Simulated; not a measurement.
# How long does r²SCAN take for CH2AlBSb?

CH2AlBSb (SMILES [Sb]=[C]1[BH][AlH]1) has 6 atoms, and is taken here as neutral and with spin multiplicity 2. A run at the r²SCAN-D4/def2-SVP level (82 basis functions) took 12 s, on 1 thread of an AMD EPYC (Zen 3). Every run below took under a minute.

Neighbour distances include: C–Sb 2.00 Å, Al–C 2.07 Å, Al–B 2.00 Å, B–C 1.44 Å. Single points, run with an electronic-structure code. Settings: unrestricted. Each one ran with 1 thread of an AMD EPYC (Zen 3).

| Method | Basis | Energy (hartree) | Wall time | Notes |
| --- | --- | --- | --- | --- |
| r²SCAN-D4 | def2-SVP (82 functions) | −546.63335 | 12 s | no search from other starts; core potential |
| HF | STO-3G (48 functions) | −6553.18267 | 13 s |  |

No ratio is drawn from the two times, since the runs differ in settings. ⟨S²⟩ of the unrestricted determinant reaches 1.79, against 0.75 for a pure spin state.

The r²SCAN-D4/def2-SVP run was launched with `dft run input.yaml --threads 1 --pin off --max-ram 2610MiB --events-out events.jsonl --progress --plain --runs-dir runs`.

Times are wall-clock times, each measured once on a host shared with other jobs, which makes it rough. The times of the program are those of a development build of December 2026. Unless noted, its times include a search for a lower state from other starts. Results belong to these settings; their convergence is not shown here.
